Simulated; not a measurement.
The cost of calculations on C3H9BO

C3H9BO has 14 atoms, and is taken here as neutral and with spin multiplicity 1. A run at the CCSD(T)/def2-SVP level (115 basis functions) took 26 s, on 2 threads of an AMD EPYC (Zen 3). Every run below took under a minute.

Neighbour distances include: C–O 1.42 Å, C–C 1.52 to 1.59 Å, B–C 1.55 to 1.99 Å, O–H 0.97 Å. Single points, run with an electronic-structure code. Hardware for each run: 2 threads of an AMD EPYC (Zen 3).

Method   Basis                       Energy (hartree)  Correlation energy (hartree)  Wall time  Notes
MP2      def2-TZVPP (281 functions)  −219.31280        −0.88293                      16 s       5 frozen orbitals
CCSD(T)  def2-SVP (115 functions)    −218.97805        −0.79625                      26 s       5 frozen orbitals

No ratio is drawn from the two times, since the runs differ in settings.

The CCSD(T)/def2-SVP run was launched with:
    dft run input.yaml --threads 2 --pin off --max-ram 5220MiB --events-out events.jsonl --progress --plain --runs-dir runs

Each time is the wall time of a single run on a shared host, where other jobs can slow it. The times of the program are those of a development build of December 2026. Unless noted, its times include a search for a lower state from other starts. Results belong to these settings; their convergence is not shown here.
